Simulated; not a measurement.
Ge6Te6: results and run times by method

Ge6Te6 has 12 atoms, and is taken here as neutral and with spin multiplicity 1. A run at the RPA@PBE/def2-SVP level (348 basis functions) took 10 s, on one NVIDIA H100 GPU and 2 threads of an AMD EPYC 7R13 (Zen 3), building on an earlier run. Every run below took under five minutes.

Neighbour distances: Ge–Te 2.54 to 2.86 Å, Ge–Ge 2.43 to 2.59 Å. Single points, computed with an electronic-structure code. Settings: no search from other starts.

Method     Basis                      Energy (hartree)  Correlation energy (hartree)  HOMO–LUMO gap (eV)  Wall time  Hardware                                            Notes
PBE-D4     def2-SVP (348 functions)   −14067.16568      –                             1.08                4.0 s      1 × NVIDIA H100 + 2 threads, AMD EPYC 7R13 (Zen 3)  core potential; started from an earlier run
r²SCAN-D4  def2-TZVP (588 functions)  −14071.20708      –                             1.24                4.4 s      1 × NVIDIA H100 + 2 threads, AMD EPYC 7R13 (Zen 3)  density fitting; core potential; started from an earlier run
HF         STO-3G (270 functions)     −51593.75764      –                             7.73                62 s       2 threads, AMD EPYC 7R13 (Zen 3)
PBE0-D4    def2-SVP (348 functions)   −14067.54323      –                             2.38                9.0 s      1 × NVIDIA H100 + 2 threads, AMD EPYC 7R13 (Zen 3)  core potential; started from an earlier run
PBE-QIDH   def2-TZVP (588 functions)  −14066.15475      –                             –                   9.0 s      1 × NVIDIA H100 + 2 threads, AMD EPYC 7R13 (Zen 3)  78 frozen orbitals; density fitting; core potential; started from an earlier run
MP2        def2-SVP (348 functions)   −14054.94218      −2.06444                      –                   9.0 s      1 × NVIDIA H100 + 2 threads, AMD EPYC 7R13 (Zen 3)  78 frozen orbitals; core potential; started from an earlier run
RPA@PBE    def2-SVP (348 functions)   −14055.63824      −2.96612                      –                   10 s       1 × NVIDIA H100 + 2 threads, AMD EPYC 7R13 (Zen 3)  78 frozen orbitals; core potential; started from an earlier run

No ratio to PBE-D4/def2-SVP is drawn for the higher levels, because of different settings or a start from an earlier run. A busy host probably lengthened the run of r²SCAN-D4/def2-TZVP.

The RPA@PBE/def2-SVP run was launched with:
    dft run in.yaml --threads 2 --pin off --events-out ev --progress --plain --max-ram 22528MiB --backend cuda --devices 0, --max-vram 18GiB

Each time is the wall time of a single run on a shared host, where other jobs can slow it. Other jobs may have used the GPU too. The program was a development build of December 2026, and later builds may differ in speed. The results hold for the settings shown, and need not be converged.
